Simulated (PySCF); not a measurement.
# C4H14Si4: results and run times by method

C4H14Si4 (SMILES CC#C[SiH2][SiH](C)[SiH2][SiH3]) has 22 atoms, and is taken here as neutral and with spin multiplicity 1. An NMR calculation at the PBE0/pcSseg-1 level (234 basis functions) needed 48 s in PySCF, on 1 thread of an Arm Neoverse V1.

Neighbour distances include: Si–Si 2.34 to 2.36 Å, Si–C 1.83 to 1.89 Å, C–C 1.22 to 1.45 Å, Si–H 1.50 Å. NMR calculations, run with PySCF 2.14.0 (with in-house routines). Settings: pcSseg-1 (234 functions); density fitting. Each run used 1 thread of an Arm Neoverse V1.
- PBE0 (also field gradients): 48 s; mean C shielding 136.2 ppm, mean H shielding 28.62 ppm, HOMO–LUMO gap 6.67 eV
- mPW1PW91: 46 s; mean C shielding 135.4 ppm, mean H shielding 28.69 ppm, HOMO–LUMO gap 6.71 eV

No ratio is drawn from the two times, since the runs differ in settings.

Times are wall-clock times, each measured once on a shared host, where other jobs can slow it. The results hold for the settings shown, and need not be converged.
